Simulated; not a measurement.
SnSiNHCl at 3 levels of theory: results, times and hardware

SnSiNHCl (SMILES Cl[Si][NH][Sn]) has 5 atoms, and is taken here as neutral and with spin multiplicity 2. A run at the CCSD(T)/def2-SVP level (81 basis functions) needed 22 s, on 1 thread of an Intel Xeon at 2.7 GHz. Every run below took under a minute.

Neighbour distances: Sn–N 2.09 Å, Si–Cl 2.13 Å, Si–N 1.72 Å, N–H 1.02 Å. Single points, computed with an electronic-structure code. Settings: unrestricted; core potential. Each run used 1 thread of an Intel Xeon at 2.7 GHz.

Method   Basis                       Energy (hartree)  Correlation energy (hartree)  Dipole (D)  Wall time  Notes
PBE0     def2-TZVPD (191 functions)  −1019.11459       –                             3.32        35 s       also forces
MP2      def2-TZVPP (179 functions)  −1017.70678       −0.78193                      –           35 s       15 frozen orbitals
CCSD(T)  def2-SVP (81 functions)     −1017.09296       −0.50499                      –           22 s       15 frozen orbitals

No ratio to PBE0/def2-TZVPD is drawn for MP2/def2-TZVPP or CCSD(T)/def2-SVP, since the runs differ in settings.

The CCSD(T)/def2-SVP run was launched with:
    dft run input.yaml --threads 1 --pin off --max-ram 2610MiB --events-out events.jsonl --progress --plain --runs-dir runs

Each time is the wall time of a single run on a host shared with other jobs, which makes it rough. The times of the program are those of a development build of December 2026. Unless noted, its times include a search for a lower state from other starts. The results hold for the settings shown, and need not be converged.
